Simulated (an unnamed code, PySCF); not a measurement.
# C3H9BFN: results and run times by method

C3H9BFN (SMILES C=C[B-](C)([NH3+])F) has 15 atoms, and is taken here as neutral and with spin multiplicity 1. A run at the CCSD(T)/def2-SVP level (129 basis functions) needed 24 s in the unnamed code, on 2 threads of an Intel Xeon at 2.7 GHz.

Neighbour distances include: B–F 1.42 Å, C–C 1.35 Å, B–N 1.70 Å, B–C 1.61 Å. Single points, run with the unnamed code. Each run used 2 threads of an Intel Xeon at 2.7 GHz.

| Method | Basis | Energy (hartree) | Correlation energy (hartree) | Wall time | Notes |
| --- | --- | --- | --- | --- | --- |
| MP2 | def2-TZVPP (312 functions) | −298.69647 | −1.09684 | 12 s | 6 frozen orbitals |
| CCSD(T) | def2-SVP (129 functions) | −298.22123 | −0.96477 | 24 s | 6 frozen orbitals |

No cost ratio is given, since the runs differ in settings.

Another geometry was used too. Neighbour distances include: B–F 1.39 Å, C–C 1.32 Å, B–N 1.71 Å, B–C 1.60 to 1.62 Å. NMR calculation with field gradients, computed with PySCF 2.14.0 (with in-house routines). Settings: pcSseg-1 (147 functions); density fitting; PBE0. Result: mean C shielding 90.5 ppm, mean H shielding 28.93 ppm, HOMO–LUMO gap 7.21 eV.

Another geometry was used too. Neighbour distances include: B–F 1.40 Å, C–C 1.32 Å, B–N 1.70 Å, B–C 1.60 to 1.62 Å. Single point, computed with the unnamed code. Settings: def2-SVP (129 functions); no search from other starts. r²SCAN-D4 took 1.9 s on 2 threads of an Intel Xeon at 2.7 GHz. Result: energy −298.85489 hartree.

The CCSD(T)/def2-SVP run was launched with `dft run input.yaml --threads 2 --pin off --max-ram 4350MiB --events-out events.jsonl --progress --plain --runs-dir runs`.

Each time is the wall time of a single run on a shared host, where other jobs can slow it. The times of the unnamed code are those of a development build of December 2026. Unless noted, its times include a search for a lower state from other starts. The results hold for the settings shown, and need not be converged.
